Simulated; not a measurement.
# CH3LiSe: results and run times by method

CH3LiSe (SMILES [Li][Se]C) has 6 atoms, and is taken here as neutral and with spin multiplicity 1. A run at the CCSD(T)/def2-TZVPP level (140 basis functions) took 7.0 s, on 2 threads of an Intel Xeon 6975P-C (Granite Rapids). Every run below took under a minute.

Neighbour distances: C–Se 1.97 Å, Li–Se 2.27 Å, C–H 1.09 Å. Single points, computed with an electronic-structure code. Settings: def2-TZVPP (140 functions). Hardware for each run: 2 threads of an Intel Xeon 6975P-C (Granite Rapids).

| Method | Energy (hartree) | Correlation energy (hartree) | HOMO–LUMO gap (eV) | Wall time | Notes |
| --- | --- | --- | --- | --- | --- |
| PBE-D4 | −2448.58986 | – | – | 0.75 s |  |
| r²SCAN-D4 | −2448.98856 | – | – | 1.4 s |  |
| B3LYP-D4 | −2449.08423 | – | – | 1.1 s |  |
| PBE0-D4 | −2448.67945 | – | 3.66 | 0.95 s |  |
| ωB97M-V | −2448.86091 | – | – | 3.1 s |  |
| CCSD(T) | −2447.49011 | −0.53440 | – | 7.0 s | 10 frozen orbitals |

On like hardware and at like settings, ωB97M-V took about 2.3 times as long as r²SCAN-D4, and CCSD(T) about 5.2 times. No ratio to r²SCAN-D4 is drawn for PBE0-D4, because of a very short run.

Neighbour distances at the start: C–Se 1.99 Å, Li–Se 2.28 Å, C–H 1.11 Å. Geometry optimisations, run with an electronic-structure code. Each one ran with 1 thread of an Arm Neoverse N1.

| Method | Basis | Energy (hartree) | Correlation energy (hartree) | Dipole (D) | Wall time |
| --- | --- | --- | --- | --- | --- |
| PBE0-D4 | def2-SVP (70 functions) | −2448.33298 | – | 6.64 | 25 s |
| MP2 | def2-TZVP | −2447.43780 | −0.48355 | – | 48 s |

No cost ratio is given, since the runs differ in settings.

The CCSD(T)/def2-TZVPP run was launched with `dft run in.yaml --threads 2 --pin off --events-out ev --progress --plain --max-ram 4352MiB`.

Times are wall-clock times, each measured once on a host shared with other jobs, which makes it rough. The program was a development build of December 2026, and later builds may differ in speed. Unless noted, its times include a search for a lower state from other starts. The results hold for the settings shown, and need not be converged.
